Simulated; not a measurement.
BH4ClF2: results and run times by method

BH4ClF2 has 8 atoms, and is taken here as neutral and with spin multiplicity 1. A run at the CCSD(T)/def2-TZVPP level (191 basis functions) needed 47 s, on 4 threads of an Intel Xeon at 2.5 GHz. Every run below took under a minute.

Neighbour distances: B–Cl 1.86 Å, B–F 1.67 Å, F–H 0.97 to 0.99 Å, B–H 1.19 Å. No bond of normal length joins BH3ClF and HF, which come within 1.42 Å. The geometry need not be a minimum. Single points, run with an electronic-structure code. Hardware for each run: 4 threads of an Intel Xeon at 2.5 GHz.

Method     Basis                       Energy (hartree)  Correlation energy (hartree)  HOMO–LUMO gap (eV)  Wall time  Notes
BLYP-D4    def2-TZVPP (191 functions)  −687.25830        –                             –                   2.2 s
PBE-D4     def2-TZVPP (191 functions)  −686.86788        –                             –                   2.0 s
B97M-V     def2-TZVPP (191 functions)  −687.10053        –                             –                   7.0 s
r²SCAN-D4  def2-TZVPP (191 functions)  −687.15884        –                             –                   3.5 s
HF         STO-3G (28 functions)       −677.36250        –                             –                   0.21 s
B3LYP-D4   def2-TZVPP (191 functions)  −687.32181        –                             –                   3.0 s
PBE0-D4    def2-TZVPP (191 functions)  −686.91133        –                             9.22                3.0 s
ωB97M-V    def2-TZVPP (191 functions)  −687.19107        –                             –                   7.0 s
B2PLYP     def2-TZVPP (191 functions)  −687.02436        –                             –                   4.9 s      8 frozen orbitals
MP2        def2-QZVPP (361 functions)  −686.47841        −0.93902                      –                   17 s       8 frozen orbitals
RPA@PBE    def2-TZVPP (191 functions)  −686.82517        −1.35820                      –                   4.2 s      8 frozen orbitals
CCSD(T)    def2-TZVPP (191 functions)  −686.43631        −0.91973                      –                   47 s       8 frozen orbitals

At the same numerical settings on the same kind of machine, B2PLYP/def2-TZVPP took about 2.5 times as long as PBE-D4/def2-TZVPP, RPA@PBE/def2-TZVPP about 2.2 times and CCSD(T)/def2-TZVPP about 24 times. No ratio to PBE-D4/def2-TZVPP is drawn for MP2/def2-QZVPP, since the runs differ in settings.

The CCSD(T)/def2-TZVPP run was launched with:
    dft run in.yaml --threads 4 --pin off --events-out ev --progress --plain --max-ram 9574MiB

Each time is the wall time of a single run on a shared host, where other jobs can slow it. The program was a development build of December 2026, and later builds may differ in speed. Unless noted, its times include a search for a lower state from other starts. Results belong to these settings; their convergence is not shown here.
